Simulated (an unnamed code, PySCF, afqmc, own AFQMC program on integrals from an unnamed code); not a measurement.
# The cost of calculations on TiNH2F3

TiNH2F3 has 7 atoms, and is taken here as neutral and with spin multiplicity 1.

Neighbour distances: Ti–F 1.75 to 1.76 Å, Ti–N 1.85 Å, N–H 1.01 Å. Single points, run with the unnamed code.

| Method | Basis | Energy (hartree) | Correlation energy (hartree) | HOMO–LUMO gap (eV) | Wall time | Hardware | Notes |
| --- | --- | --- | --- | --- | --- | --- | --- |
| BLYP-D4 | def2-TZVPP (216 functions) | −1205.40642 | – | – | 1.6 s | 4 threads, AMD EPYC 7R13 (Zen 3) |  |
| PBE-D4 | def2-TZVPP (216 functions) | −1204.83625 | – | – | 1.5 s | 4 threads, AMD EPYC 7R13 (Zen 3) |  |
| B97M-V | def2-TZVPP (216 functions) | −1205.05303 | – | – | 5.5 s | 4 threads, AMD EPYC 7R13 (Zen 3) |  |
| r²SCAN-D4 | def2-TZVPP (216 functions) | −1205.21612 | – | – | 2.6 s | 4 threads, AMD EPYC 7R13 (Zen 3) |  |
| B3LYP-D4 | def2-TZVPP (216 functions) | −1205.40911 | – | – | 2.7 s | 4 threads, AMD EPYC 7R13 (Zen 3) |  |
| PBE0-D4 | def2-TZVPP (216 functions) | −1204.82855 | – | 6.11 | 2.6 s | 4 threads, AMD EPYC 7R13 (Zen 3) |  |
| ωB97M-V | def2-TZVPP (216 functions) | −1205.22157 | – | – | 7.0 s | 4 threads, AMD EPYC 7R13 (Zen 3) |  |
| B2PLYP | def2-TZVPP (216 functions) | −1205.02215 | – | – | 6.0 s | 4 threads, AMD EPYC 7R13 (Zen 3) | 9 frozen orbitals |
| MP2 | def2-QZVPP (381 functions) | −1204.29527 | −1.52185 | – | 8.5 s | 1 × NVIDIA H100 + 4 threads, AMD EPYC 7R13 (Zen 3) | 9 frozen orbitals |
| RPA@PBE | def2-TZVPP (216 functions) | −1204.74009 | −2.12637 | – | 5.0 s | 4 threads, AMD EPYC 7R13 (Zen 3) | 9 frozen orbitals |
| CCSD(T) | def2-TZVPP (216 functions) | −1204.19983 | −1.45827 | – | 9.0 s | 1 × NVIDIA H100 + 4 threads, AMD EPYC 7R13 (Zen 3) | 9 frozen orbitals |

With matching settings and hardware, ωB97M-V/def2-TZVPP took about 4.7 times as long as PBE-D4/def2-TZVPP, B2PLYP/def2-TZVPP about 4.0 times and RPA@PBE/def2-TZVPP about 3.3 times. No ratio to PBE-D4/def2-TZVPP is drawn for MP2/def2-QZVPP or CCSD(T)/def2-TZVPP, since the runs differ in hardware or settings.

Another geometry was used too. Neighbour distances: Ti–F 1.74 to 1.75 Å, Ti–N 1.84 Å, N–H 1.02 Å. Single point, computed with afqmc (an in-house AFQMC program). Settings: def2-TZVP (181 functions); 32 correlated electrons; integrals made beforehand. AFQMC/CISD (phaseless, with the CISD trial state; statistical error 0.60 millihartree) result: energy −1203.89458 hartree.

Neighbour distances at the start: Ti–F 1.87 to 1.93 Å, Ti–N 2.00 Å, N–H 1.04 to 1.10 Å. Geometry optimisation, run with the unnamed code. Settings: def2-SVP (97 functions). PBE0 took 6.0 s on one NVIDIA H100 GPU and 2 threads of an AMD EPYC 7R13 (Zen 3). Result: energy −1204.26602 hartree, dipole 2.88 D.

Neighbour distances: Ti–F 1.75 to 1.76 Å, Ti–N 1.85 Å, N–H 1.01 Å. Single points, run with PySCF 2.14.0. Settings: density fitting. Each one ran with 2 threads of an Intel Xeon Platinum 8375C (Ice Lake).

| Method | Basis | Energy (hartree) | Correlation energy (hartree) | HOMO–LUMO gap (eV) | Dipole (D) | Notes |
| --- | --- | --- | --- | --- | --- | --- |
| PBE-D4 | def2-TZVPP (216 functions) | −1204.83632 | – | 3.60 | 2.73 |  |
| r²SCAN-D4 | def2-TZVPP (216 functions) | −1205.21627 | – | 4.00 | 2.79 |  |
| B3LYP-D4 | def2-TZVPP (216 functions) | −1205.40917 | – | 5.55 | 2.87 |  |
| PBE-QIDH | def2-TZVPP (216 functions) | −1204.66449 | – | – | – | 9 frozen orbitals |
| MP2 | def2-TZVPP (216 functions) | −1204.14066 | −1.39918 | – | – | 9 frozen orbitals |
| CCSD(T) | def2-TZVP (181 functions) | −1204.13966 | −1.40574 | – | – | 9 frozen orbitals |

The AFQMC/CISD/def2-TZVP run was launched with `afqmc ham --method phaseless --trial cisd --walkers 500 --populations 10 --least-time 60 --time-step 0.005 --steps-per-block 50 --equilibration-blocks 40 --max-blocks 4000 --target-error 0.00034 --factor-cut 1e-05 --seed 4789 --release-times 0.24,0.48,0.8,1.2 --release-step 0.04 --release-every 5 --taylor-order 6`.

Times are wall-clock times, each measured once on a shared host, where other jobs can slow it. Other jobs may have used the GPU too. The unnamed code was a development build of December 2026, and later builds may differ in speed. Unless noted, its times include a search for a lower state from other starts. The results hold for the settings shown, and need not be converged.
